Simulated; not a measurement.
# What PBE and r²SCAN cost for ZrPt3

The system is a crystal of composition ZrPt3. A relaxation of cell and atoms at the r²SCAN level (4 atoms, 4×4×4 k mesh) took 15 s, on 1 thread of a virtual AMD Turin (Zen 5). Every run below took under a minute.

Starting cell: 4 atoms, space group Fm-3m, edges of 4.622 Å, angles of 60°, 17.46 Å³ per atom. Relaxations of cell and atoms, run with an electronic-structure code. Settings: no spin polarisation.

| Method | Basis | k mesh | Relaxed volume (Å³/atom) | Gap (eV) | Wall time | Hardware |
| --- | --- | --- | --- | --- | --- | --- |
| PBE | PAW, 420 eV | 12×12×12 | 17.09 | none | 23 s | 1 thread, Intel Xeon 6975P-C (Granite Rapids) |
| r²SCAN | PAW, 500 eV | 4×4×4 | 16.74 | none | 15 s | 1 thread, virtual AMD Turin (Zen 5) |

No cost ratio is given, since the runs differ in hardware and settings.

The r²SCAN run was launched with `dft run input.yaml --threads 1 --pin off --max-ram 3072MiB --backend cpu --events-out ev --progress --plain --runs-dir out`.

Each time is the wall time of a single run on a shared host, where other jobs can slow it. The program was a development build of December 2026, and later builds may differ in speed. Results belong to these settings; their convergence is not shown here.
